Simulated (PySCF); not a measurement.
# C8H14F: results and run times by method

C8H14F (SMILES CCC(=CF)[C+](C)CC) has 23 atoms, and is taken here with a charge of +1 and with spin multiplicity 1. A run at the PBE0/def2-SVP level (196 basis functions) took 15 s in PySCF, on 1 thread of an Arm Neoverse V2. Every run below took under a minute.

Neighbour distances: C–F 1.31 Å, C–C 1.36 to 1.55 Å, C–H 1.09 to 1.10 Å. Single points, computed with PySCF 2.14.0 (with in-house routines). Settings: def2-SVP (196 functions); density fitting. Each one ran with 1 thread of an Arm Neoverse V2.
- B97-D: 32 s; energy −412.22717 hartree, HOMO–LUMO gap 2.78 eV
- PBE0: 15 s; energy −412.04237 hartree, HOMO–LUMO gap 4.64 eV

At the same numerical settings on the same kind of machine, PBE0 took about 0.46 times as long as B97-D. A ratio under one can come from fewer iterations or a quieter host.

Each time is the wall time of a single run on a host shared with other jobs, which makes it rough. The results hold for the settings shown, and need not be converged.
